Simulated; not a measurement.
# HTe at 3 levels of theory: results, times and hardware

HTe (SMILES [TeH-]) has 2 atoms, and is taken here with a charge of −1 and with spin multiplicity 3, which need not be its ground state. A run at the B2GP-PLYP/STO-3G level (28 basis functions) finished in 1.4 s, on 2 threads of an AMD EPYC 7R13 (Zen 3). Every run below took under a minute.

Neighbour distances: Te–H 1.67 Å. Single points, computed with an electronic-structure code. Settings: unrestricted. Hardware for each run: 2 threads of an AMD EPYC 7R13 (Zen 3).

| Method | Basis | Energy (hartree) | Wall time | Notes |
| --- | --- | --- | --- | --- |
| B97M-V | def2-TZVPP (64 functions) | −268.52424 | 6.0 s | core potential |
| B2GP-PLYP | STO-3G (28 functions) | −6548.81892 | 1.4 s | 18 frozen orbitals; also forces |

No ratio is drawn from the two times, since the runs differ in settings.

Neighbour distances at the start: Te–H 1.69 Å. Geometry optimisation, run with an electronic-structure code. Settings: def2-TZVPD (68 functions); unrestricted; core potential. PBE0 took 26 s on 1 thread of an Arm Neoverse V1. Result: energy −268.58824 hartree.

The B2GP-PLYP/STO-3G run was launched with `dft run in.yaml --threads 2 --pin off --events-out ev --progress --plain --max-ram 32768MiB --backend cpu`.

Times are wall-clock times, each measured once on a host shared with other jobs, which makes it rough. The program was a development build of December 2026, and later builds may differ in speed. Unless noted, its times include a search for a lower state from other starts. The results hold for the settings shown, and need not be converged.
